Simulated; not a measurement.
# How long does r²SCAN take for MgSi2H4ClF?

MgSi2H4ClF has 9 atoms, and is taken here as neutral and with spin multiplicity 1. A run at the r²SCAN-D4/def2-SVP level (106 basis functions) took 1.6 s, on 2 threads of an Intel Xeon at 2.7 GHz. Every run below took under ten seconds.

Neighbour distances include: Si–Cl 2.09 Å, Mg–Cl 2.70 Å, Mg–Si 2.43 to 2.67 Å, Mg–F 1.79 Å. Single points, run with an electronic-structure code. Each run used 2 threads of an Intel Xeon at 2.7 GHz.
- r²SCAN-D4 (def2-SVP, 106 functions; no search from other starts): 1.6 s; energy −1340.94376 hartree
- HF (STO-3G, 45 functions): 0.26 s; energy −1323.32341 hartree

No ratio is drawn from the two times, since the runs differ in settings.

The r²SCAN-D4/def2-SVP run was launched with `dft run input.yaml --threads 2 --pin off --max-ram 4350MiB --events-out events.jsonl --progress --plain --runs-dir runs`.

Each time is the wall time of a single run on a shared host, where other jobs can slow it. The times of the program are those of a development build of December 2026. Unless noted, its times include a search for a lower state from other starts. The results hold for the settings shown, and need not be converged.
